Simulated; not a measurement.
# What PBE and CCSD(T) cost for C10H18Zr

C10H18Zr has 29 atoms, and is taken here as neutral and with spin multiplicity 1. A run at the CCSD(T)/def2-SVP level (261 basis functions) finished in 22 s, on one NVIDIA H100 GPU and 2 threads of an AMD EPYC 7R13 (Zen 3), building on an earlier run.

Neighbour distances: Zr–C 2.47 to 2.48 Å, C–C 1.43 to 1.50 Å, Zr–H 1.87 to 1.88 Å, C–H 1.10 to 1.11 Å. Single points, run with an electronic-structure code. Settings: core potential. Each one ran with one NVIDIA H100 GPU and 2 threads of an AMD EPYC 7R13 (Zen 3).

| Method | Basis | Energy (hartree) | Correlation energy (hartree) | HOMO–LUMO gap (eV) | Dipole (D) | Wall time | Notes |
| --- | --- | --- | --- | --- | --- | --- | --- |
| PBE-D4 | def2-SVP (261 functions) | −438.15929 | – | 3.60 | – | 4.8 s | no search from other starts; started from an earlier run |
| r²SCAN-D4 | def2-TZVP (458 functions) | −438.88308 | – | 3.90 | 2.44 | 6.0 s | no search from other starts; density fitting; started from an earlier run; also forces |
| HSE06 | def2-SVPD (378 functions) | −438.17034 | – | – | 2.43 | 11 s | unrestricted; also forces |
| PBE0-D4 | def2-SVP (261 functions) | −438.20609 | – | 5.49 | – | 7.0 s | no search from other starts; started from an earlier run |
| PBE-QIDH | def2-TZVP (458 functions) | −438.45911 | – | – | – | 14 s | 10 frozen orbitals; no search from other starts; density fitting; started from an earlier run; also forces |
| MP2 | def2-TZVP (458 functions) | −437.80419 | −1.99663 | – | – | 7.0 s | 10 frozen orbitals; no search from other starts; started from an earlier run |
| RPA@PBE | def2-TZVP (458 functions) | −438.89824 | −3.20985 | – | – | 13 s | 10 frozen orbitals; no search from other starts; started from an earlier run |
| CCSD(T) | def2-SVP (261 functions) | −437.23223 | −1.84639 | – | – | 22 s | 10 frozen orbitals; no search from other starts; started from an earlier run |

No ratio to PBE-D4/def2-SVP is drawn for the higher levels, because of different settings or a start from an earlier run.

The CCSD(T)/def2-SVP run was launched with `dft run in.yaml --threads 2 --pin off --events-out ev --progress --plain --max-ram 32768MiB --backend cuda --devices 0, --max-vram 18GiB`.

Each time is the wall time of a single run on a shared host, where other jobs can slow it. Other jobs may have used the GPU too. The times of the program are those of a development build of December 2026. Unless noted, its times include a search for a lower state from other starts. Results belong to these settings; their convergence is not shown here.
